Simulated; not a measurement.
# What PBE and r²SCAN cost for MgFe3P3O12

The system is a crystal of composition MgFe3P3O12. A run at the r²SCAN level (19 atoms, 7×3×7 k mesh) finished in 19 min, on 2 threads of an Arm Neoverse V2.

Cell: 19 atoms, space group P2, edges of 5.408, 11.466 and 5.631 Å, angles of 90°, 117.9° and 90°, 16.24 Å³ per atom. Single points with forces, stress, populations and field gradients, computed with an electronic-structure code. Settings: a 7×3×7 k mesh; spin-polarised. Each run used 2 threads of an Arm Neoverse V2.

| Method | Basis | Gap (eV) | Pressure (GPa) | Largest force (eV/Å) | Net moment (μB) | Wall time |
| --- | --- | --- | --- | --- | --- | --- |
| PBE | PAW, 420 eV | none | −0.7 | 1.601 | 13.00 | 10 min |
| r²SCAN | PAW, 500 eV | 0.07 | −4.3 | – | 13.00 | 19 min |

No ratio is drawn from the two times, since the runs differ in settings. The forces show that the atoms are well away from equilibrium.

The r²SCAN run was launched with `dft run input.yaml --threads 2 --pin off --max-ram 5120MiB --backend cpu --events-out ev --progress --plain --runs-dir out`.

Each time is the wall time of a single run on a host shared with other jobs, which makes it rough. The times of the program are those of a development build of December 2026. With spin, its times can include a search for a lower state. Gaps are read on the k mesh, which can miss the band edges. Some runs may not have reached the lowest state. Results belong to these settings; their convergence is not shown here.
